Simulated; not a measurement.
# How long does PBE0 take for Zn5H6O8?

Zn5H6O8 has 19 atoms, and is taken here with a charge of −1 and with spin multiplicity 2. A run at the PBE0-D4/def2-SVP level (297 basis functions) finished in 37 s, on 4 threads of an Arm Neoverse V2. Every run below took under a minute.

Neighbour distances: Zn–Zn 2.67 to 2.96 Å, Zn–O 1.81 to 2.16 Å, O–H 0.97 to 0.98 Å. Single points, run with an electronic-structure code. Settings: def2-SVP (297 functions); unrestricted; no search from other starts. Hardware for each run: 4 threads of an Arm Neoverse V2.
- PBE-D4 (started from an earlier run): 17 s; energy −9499.01304 hartree
- PBE0-D4: 37 s; energy −9499.13700 hartree

No ratio is drawn from the two times, since the runs differ in settings. The highest filled level lies above zero in at least one run, where the extra charge is then held only by the finite basis.

The PBE0-D4 run was launched with `dft run in.yaml --threads 4 --pin off --events-out ev --progress --plain --max-ram 6963MiB`.

Each time is the wall time of a single run on a shared host, where other jobs can slow it. The times of the program are those of a development build of December 2026. Results belong to these settings; their convergence is not shown here.
